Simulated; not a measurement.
# AlSiH4O2F at 2 levels of theory: results, times and hardware

AlSiH4O2F has 9 atoms, and is taken here with a charge of +1 and with spin multiplicity 2. A run at the B3LYP/6-31G* level (91 basis functions) needed 82 s, on 1 thread of an Arm Neoverse V2. Every run below took under five minutes.

Neighbour distances include: Al–F 1.64 Å, Si–O 1.63 Å, Al–O 1.67 to 1.68 Å, Si–H 1.49 Å. Single points, run with an electronic-structure code. Settings: unrestricted. Each one ran with 1 thread of an Arm Neoverse V2.

| Method | Basis | Energy (hartree) | Wall time |
| --- | --- | --- | --- |
| HF | 3-21G (61 functions) | −777.97099 | 5.4 s |
| B3LYP | 6-31G* (91 functions) | −784.43467 | 82 s |

No cost ratio is given, since the runs differ in settings.

The B3LYP/6-31G* run was launched with `dft run input.yaml --threads 1 --pin off --max-ram 2610MiB --events-out events.jsonl --progress --plain --runs-dir runs`.

Each time is the wall time of a single run on a shared host, where other jobs can slow it. The program was a development build of December 2026, and later builds may differ in speed. Unless noted, its times include a search for a lower state from other starts. Results belong to these settings; their convergence is not shown here.
